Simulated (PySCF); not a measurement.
# The cost of calculations on C5H10O2

C5H10O2 (SMILES C=C(COC)OC) has 17 atoms, and is taken here as neutral and with spin multiplicity 1. An NMR calculation at the PBE0/aug-cc-pVDZ level (251 basis functions) took 35 s in PySCF, on 1 thread of an Intel Xeon Platinum 8488C (Sapphire Rapids). Every run below took under a minute.

Neighbour distances: C–O 1.36 to 1.41 Å, C–C 1.33 to 1.52 Å, C–H 1.07 to 1.10 Å. NMR calculations, run with PySCF 2.14.0 (with in-house routines). Settings: density fitting. Hardware for each run: 1 thread of an Intel Xeon Platinum 8488C (Sapphire Rapids).
- PBE0 (aug-cc-pVDZ, 251 functions): 35 s; mean C shielding 113.5 ppm, mean H shielding 27.90 ppm, HOMO–LUMO gap 6.63 eV
- mPW1PW91 (6-31G-J, 124 functions): 13 s; mean C shielding 104.0 ppm, mean H shielding 29.11 ppm, HOMO–LUMO gap 7.60 eV

No ratio is drawn from the two times, since the runs differ in settings.

Times are wall-clock times, each measured once on a shared host, where other jobs can slow it. The results hold for the settings shown, and need not be converged.
